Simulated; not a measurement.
Timings for C5H15NSi: PBE, CCSD(T) and more

C5H15NSi has 22 atoms, and is taken here as neutral and with spin multiplicity 1. A run at the CCSD(T)/def2-SVP level (177 basis functions) needed 1.9 min, on 4 threads of an Intel Xeon at 2.5 GHz, building on an earlier run.

Neighbour distances include: Si–N 1.75 Å, Si–C 1.89 Å, C–N 1.46 Å, C–C 1.53 Å. Single points, run with an electronic-structure code. Settings: no search from other starts.

Method     Basis                      Energy (hartree)  Correlation energy (hartree)  HOMO–LUMO gap (eV)  Dipole (D)  Wall time  Hardware                                        Notes
PBE-D4     def2-TZVP (313 functions)  −543.43498        –                             4.87                0.95        2.6 s      4 threads, Intel Xeon 6975P-C (Granite Rapids)  started from an earlier run; also forces
revPBE-D4  def2-TZVP (313 functions)  −543.83799        –                             4.95                –           2.0 s      4 threads, Intel Xeon 6975P-C (Granite Rapids)  started from an earlier run
r²SCAN-D4  def2-TZVP (313 functions)  −543.74491        –                             5.58                –           3.5 s      4 threads, Intel Xeon 6975P-C (Granite Rapids)  started from an earlier run
HF         STO-3G (54 functions)      −535.14861        –                             19.50               –           0.20 s     4 threads, Intel Xeon 6975P-C (Granite Rapids)
B3LYP-D4   6-31G (97 functions)       −543.75570        –                             7.03                –           9.1 s      4 threads, Intel Xeon at 2.5 GHz
PBE0-D4    def2-TZVP (313 functions)  −543.50632        –                             6.97                –           4.0 s      4 threads, Intel Xeon 6975P-C (Granite Rapids)  started from an earlier run
ωB97X-V    def2-TZVP (313 functions)  −543.81472        –                             11.20               –           8.0 s      4 threads, Intel Xeon 6975P-C (Granite Rapids)  started from an earlier run
PBE-QIDH   def2-TZVP (313 functions)  −543.36022        –                             –                   –           6.5 s      4 threads, Intel Xeon 6975P-C (Granite Rapids)  11 frozen orbitals; started from an earlier run
MP2        def2-TZVP (313 functions)  −542.75909        −1.18531                      –                   –           4.2 s      4 threads, Intel Xeon 6975P-C (Granite Rapids)  11 frozen orbitals; started from an earlier run
RPA@PBE    def2-TZVP (313 functions)  −543.51079        −2.01262                      –                   –           7.0 s      4 threads, Intel Xeon 6975P-C (Granite Rapids)  11 frozen orbitals; started from an earlier run
CCSD(T)    def2-SVP (177 functions)   −542.32993        −1.12938                      –                   –           1.9 min    4 threads, Intel Xeon at 2.5 GHz                11 frozen orbitals; started from an earlier run

No ratio to PBE-D4/def2-TZVP is drawn for the higher levels, since the runs differ in hardware or settings.

The CCSD(T)/def2-SVP run was launched with:
    dft run in.yaml --threads 4 --pin off --events-out ev --progress --plain --max-ram 4787MiB

Each time is the wall time of a single run on a shared host, where other jobs can slow it. The times of the program are those of a development build of December 2026. The results hold for the settings shown, and need not be converged.
